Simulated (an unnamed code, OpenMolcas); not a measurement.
The cost of calculations on CH6FNSi

CH6FNSi (SMILES CN[SiH2]F) has 10 atoms, and is taken here as neutral and with spin multiplicity 3, which need not be its ground state. A run at the CCSD(T)/cc-pVDZ level (90 basis functions) took 2.3 min in the unnamed code, on 1 thread of an Arm Neoverse V2.

Neighbour distances include: Si–F 1.61 Å, Si–N 1.69 Å, C–N 1.45 Å, Si–H 1.48 Å. Single points, computed with the unnamed code. Settings: cc-pVDZ (90 functions); unrestricted. Hardware for each run: 1 thread of an Arm Neoverse V2.

Method   Energy (hartree)  Correlation energy (hartree)  Wall time  Notes
PBE      −485.26076        –                             18 s
SVWN5    −482.98972        –                             11 s
r²SCAN   −485.51209        –                             38 s
HF       −484.02608        –                             8.4 s
B3LYP    −485.65480        –                             28 s
PBE0     −485.30111        –                             26 s
ωB97M-V  −485.52135        –                             3.9 min
B2PLYP   −485.31931        –                             28 s       8 frozen orbitals
MP2      −484.60094        −0.57486                      7.8 s      8 frozen orbitals
RPA@PBE  −484.94593        −0.97795                      36 s       8 frozen orbitals
CCSD(T)  −484.66723        −0.64115                      2.3 min    8 frozen orbitals

No ratio to PBE is drawn for the higher levels, because of different settings or searches for a lower state. MP2 gives 90 % of the correlation energy of CCSD(T).

The geometry is the same as above. Single points, computed with OpenMolcas 26.06. Settings: cc-pVDZ (90 functions); unrestricted. Each run used 1 thread of an AMD EPYC 7R43 (Zen 3).

Method  Energy (hartree)  Dipole (D)
PBE     −485.26076        2.88
r²SCAN  −485.51211        3.15
HF      −484.02608        3.75
B3LYP   −485.65480        2.95

The CCSD(T) run was launched with:
    dft run input.yaml --threads 1 --pin off --max-ram 3480MiB --events-out events.jsonl --progress --plain --runs-dir runs

Each time is the wall time of a single run on a host shared with other jobs, which makes it rough. The times of the unnamed code are those of a development build of December 2026. Unless noted, its times include a search for a lower state from other starts. The results hold for the settings shown, and need not be converged.
